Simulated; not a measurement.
# How long does r²SCAN take for GaSiH2OClF2?

GaSiH2OClF2 (SMILES O[SiH](Cl)[Ga]([F])[F]) has 8 atoms, and is taken here as neutral and with spin multiplicity 1. A run at the r²SCAN-D4/def2-SVP level (120 basis functions) needed 3.3 s, on 2 threads of an Arm Neoverse V2.

Neighbour distances include: Ga–Si 2.41 Å, Ga–F 1.79 to 1.82 Å, Si–Cl 1.98 Å, Si–O 1.61 Å. Single points, run with an electronic-structure code. Hardware for each run: 2 threads of an Arm Neoverse V2.

| Method | Basis | Energy (hartree) | HOMO–LUMO gap (eV) | Wall time | Notes |
| --- | --- | --- | --- | --- | --- |
| r²SCAN-D4 | def2-SVP (120 functions) | −2949.96095 | 5.00 | 3.3 s | no search from other starts |
| HF | STO-3G (53 functions) | −2912.20115 | – | 0.48 s |  |

No cost ratio is given, since the runs differ in settings.

The r²SCAN-D4/def2-SVP run was launched with `dft run input.yaml --threads 2 --pin off --max-ram 4350MiB --events-out events.jsonl --progress --plain --runs-dir runs`.

Each time is the wall time of a single run on a shared host, where other jobs can slow it. The program was a development build of December 2026, and later builds may differ in speed. Unless noted, its times include a search for a lower state from other starts. Results belong to these settings; their convergence is not shown here.
